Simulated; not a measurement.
# How long does CCSD(T) take for MgBNH4?

MgBNH4 (SMILES N[BH][MgH]) has 7 atoms, and is taken here as neutral and with spin multiplicity 1. A run at the CCSD(T)/def2-TZVPP level (150 basis functions) needed 21 s, on 2 threads of an Arm Neoverse V2. Every run below took under a minute.

Neighbour distances include: Mg–B 2.29 Å, B–N 1.39 Å, Mg–H 1.72 Å, N–H 1.01 Å. Single points, run with an electronic-structure code. Settings: def2-TZVPP (150 functions). Each one ran with 2 threads of an Arm Neoverse V2.

| Method | Energy (hartree) | Correlation energy (hartree) | HOMO–LUMO gap (eV) | Wall time | Notes |
| --- | --- | --- | --- | --- | --- |
| PBE-D4 | −281.86898 | – | – | 1.2 s |  |
| r²SCAN-D4 | −282.02586 | – | – | 2.7 s |  |
| B3LYP-D4 | −282.14600 | – | – | 1.6 s |  |
| PBE0-D4 | −281.89841 | – | 5.01 | 1.5 s |  |
| ωB97M-V | −282.05125 | – | – | 6.0 s |  |
| CCSD(T) | −281.66745 | −0.57444 | – | 21 s | 3 frozen orbitals |

With matching settings and hardware, r²SCAN-D4 took about 2.3 times as long as PBE-D4, ωB97M-V about 5.0 times and CCSD(T) about 18 times.

Neighbour distances at the start include: Mg–B 2.08 Å, B–N 1.39 Å, Mg–H 1.80 Å, N–H 1.01 to 1.02 Å. Geometry optimisations, run with an electronic-structure code.

| Method | Basis | Energy (hartree) | Dipole (D) | Wall time | Hardware | Notes |
| --- | --- | --- | --- | --- | --- | --- |
| r²SCAN-D4 | cc-pVDZ (66 functions) | −281.99345 | 2.79 | 26 s | 1 thread, Arm Neoverse V1 | no search from other starts |
| PBE0-D4 | def2-TZVP (118 functions) | −281.89653 | 2.57 | 25 s | 2 threads, Arm Neoverse V2 |  |

No ratio is drawn from the two times, since the runs differ in hardware and settings.

The CCSD(T)/def2-TZVPP run was launched with `dft run in.yaml --threads 2 --pin off --events-out ev --progress --plain --max-ram 4352MiB`.

Each time is the wall time of a single run on a shared host, where other jobs can slow it. The times of the program are those of a development build of December 2026. Unless noted, its times include a search for a lower state from other starts. Results belong to these settings; their convergence is not shown here.
